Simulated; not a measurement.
# Timings for Al4Sb5H16: PBE and PBE0

Al4Sb5H16 has 25 atoms, and is taken here with a charge of +2 and with spin multiplicity 2. A run at the PBE0-D4/def2-SVP level (282 basis functions) took 62 s, on 4 threads of an Arm Neoverse V1. Every run below took under five minutes.

Neighbour distances: Al–Sb 2.70 to 2.75 Å, Sb–H 1.71 Å, Al–H 1.59 Å. Single points, run with an electronic-structure code. Settings: def2-SVP (282 functions); unrestricted; no search from other starts; core potential. Each run used 4 threads of an Arm Neoverse V1.
- PBE-D4 (started from an earlier run): 59 s; energy −2179.10424 hartree
- PBE0-D4: 62 s; energy −2179.26884 hartree

No cost ratio is given, since the runs differ in settings.

The PBE0-D4 run was launched with `dft run in.yaml --threads 4 --pin off --events-out ev --progress --plain --max-ram 6963MiB`.

Times are wall-clock times, each measured once on a shared host, where other jobs can slow it. The program was a development build of December 2026, and later builds may differ in speed. The results hold for the settings shown, and need not be converged.
